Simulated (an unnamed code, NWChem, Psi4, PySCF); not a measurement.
# The cost of calculations on PbS

PbS has 2 atoms, and is taken here with a charge of +1 and with spin multiplicity 2. A run at the CCSD(T)/def2-TZVPP level (92 basis functions) took 37 s in the unnamed code, on 1 thread of an Arm Neoverse V2.

Neighbour distances: Pb–S 2.29 Å. Single points, computed with the unnamed code. Settings: def2-TZVPP (92 functions); unrestricted; core potential. Each one ran with 1 thread of an Arm Neoverse V2.

| Method | Energy (hartree) | Correlation energy (hartree) | Wall time | Notes |
| --- | --- | --- | --- | --- |
| PBE | −590.65481 | – | 17 s |  |
| revPBE | −590.80574 | – | 15 s |  |
| r²SCAN | −590.85276 | – | 54 s |  |
| HF | −589.13936 | – | 9.6 s |  |
| HSE06 | −590.64525 | – | 34 s |  |
| PBE0 | −590.65296 | – | 22 s |  |
| ωB97M-V | −590.69643 | – | 2.4 min |  |
| PBE-QIDH | −590.33714 | – | 32 s | 9 frozen orbitals |
| MP2 | −589.64317 | −0.50381 | 17 s | 9 frozen orbitals |
| RPA@PBE | −589.81689 | −0.70935 | 29 s | 9 frozen orbitals |
| CCSD(T) | −589.65121 | −0.51185 | 37 s | 9 frozen orbitals |

No ratio to PBE is drawn for the higher levels, because of different settings or searches for a lower state. MP2 gives 98 % of the correlation energy of CCSD(T).

The geometry is the same as above. Single points, run with Psi4 1.11. Settings: def2-TZVPP (92 functions); unrestricted; core potential.

| Method | Energy (hartree) | Correlation energy (hartree) | Notes |
| --- | --- | --- | --- |
| PBE | −590.65481 | – | also forces |
| r²SCAN | −590.85273 | – | also forces |
| HF | −589.11189 | – | also forces |
| HSE06 | −590.66861 | – |  |
| DSD-PBEP86 | −590.10083 | – | 9 frozen orbitals; density fitting for correlation |
| MP2 | −589.62998 | −0.51809 | 9 frozen orbitals |
| MP3 | −589.61055 | −0.49866 | 9 frozen orbitals |
| CCSD | −589.61895 | −0.50706 | 9 frozen orbitals |

MP2 gives 102 % of the correlation energy of CCSD.

The geometry is the same as above. Single points, run with PySCF 2.14.0. Settings: def2-TZVPP (92 functions); unrestricted; core potential. Hardware for each run: 1 thread of an Arm Neoverse V2.

| Method | Energy (hartree) | Correlation energy (hartree) | Notes |
| --- | --- | --- | --- |
| PBE | −590.65481 | – |  |
| r²SCAN | −590.83946 | – |  |
| PBE0 | −590.65296 | – |  |
| B2PLYP | −590.44121 | – | 9 frozen orbitals |
| CCSD(T) | −589.65121 | −0.51185 | 9 frozen orbitals |

The geometry is the same as above. Single points, computed with NWChem 7.3.0. Settings: def2-TZVPP (92 functions); unrestricted; core potential.

| Method | Energy (hartree) | Correlation energy (hartree) | Notes |
| --- | --- | --- | --- |
| PBE | −590.64423 | – |  |
| r²SCAN | −590.83948 | – |  |
| HF | −589.11189 | – |  |
| B3LYP | −590.86301 | – |  |
| B2PLYP | −590.42824 | – | 9 frozen orbitals |
| MP2 | −589.62998 | −0.51809 | 9 frozen orbitals |

The CCSD(T) (unnamed code) run was launched with `dft run run.yaml --threads 1 --pin off --max-ram 3480MiB --events-out events.jsonl --progress --plain --runs-dir runs`.

Each time is the wall time of a single run on a shared host, where other jobs can slow it. The times of the unnamed code are those of a development build of December 2026. Unless noted, its times include a search for a lower state from other starts. The results hold for the settings shown, and need not be converged.
